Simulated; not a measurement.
SiH3SO: results and run times by method

SiH3SO has 6 atoms, and is taken here with a charge of −1 and with spin multiplicity 1. A run at the CCSD(T)/def2-TZVPPD level (190 basis functions) took 17 s, on 2 threads of an AMD EPYC 9R45 (Zen 5). Every run below took under a minute.

Neighbour distances: S–O 1.62 Å, Si–O 1.79 Å, S–H 1.36 Å, Si–H 1.54 to 1.55 Å. Single points, run with an electronic-structure code. Settings: def2-TZVPPD (190 functions). Hardware for each run: 2 threads of an AMD EPYC 9R45 (Zen 5).

Method     Energy (hartree)  Correlation energy (hartree)  HOMO–LUMO gap (eV)  Wall time  Notes
PBE-D4     −764.38071        –                             –                   0.90 s
r²SCAN-D4  −764.68102        –                             –                   1.7 s
B3LYP-D4   −764.82710        –                             –                   1.2 s
PBE0-D4    −764.43326        –                             3.54                1.2 s
ωB97M-V    −764.70573        –                             –                   3.7 s
CCSD(T)    −763.72610        −0.62042                      –                   17 s       11 frozen orbitals

At the same numerical settings on the same kind of machine, ωB97M-V took about 2.2 times as long as r²SCAN-D4, and CCSD(T) about 9.7 times.

The CCSD(T) run was launched with:
    dft run in.yaml --threads 2 --pin off --events-out ev --progress --plain --max-ram 4352MiB

Times are wall-clock times, each measured once on a shared host, where other jobs can slow it. The times of the program are those of a development build of December 2026. Unless noted, its times include a search for a lower state from other starts. The results hold for the settings shown, and need not be converged.
